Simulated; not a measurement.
BSiN2H2: results and run times by method

BSiN2H2 (SMILES N=B[NH+]=[Si]) has 6 atoms, and is taken here with a charge of +1 and with spin multiplicity 1. A run at the r²SCAN-D4/def2-SVP level (70 basis functions) took 1.7 s, on 2 threads of an Intel Xeon at 2.5 GHz (Skylake/Cascade Lake). Every run below took under ten seconds.

Neighbour distances: Si–N 1.67 Å, B–N 1.23 to 1.44 Å, N–H 0.99 to 1.02 Å. Single points, computed with an electronic-structure code. Each run used 2 threads of an Intel Xeon at 2.5 GHz (Skylake/Cascade Lake).

Method     Basis                    Energy (hartree)  HOMO–LUMO gap (eV)  Wall time  Notes
r²SCAN-D4  def2-SVP (70 functions)  −424.47746        1.86                1.7 s      no search from other starts
HF         STO-3G (26 functions)    −418.47475        –                   0.20 s

No cost ratio is given, since the runs differ in settings.

The r²SCAN-D4/def2-SVP run was launched with:
    dft run input.yaml --threads 2 --pin off --max-ram 4350MiB --events-out events.jsonl --progress --plain --runs-dir runs

Times are wall-clock times, each measured once on a shared host, where other jobs can slow it. The times of the program are those of a development build of December 2026. Unless noted, its times include a search for a lower state from other starts. The results hold for the settings shown, and need not be converged.
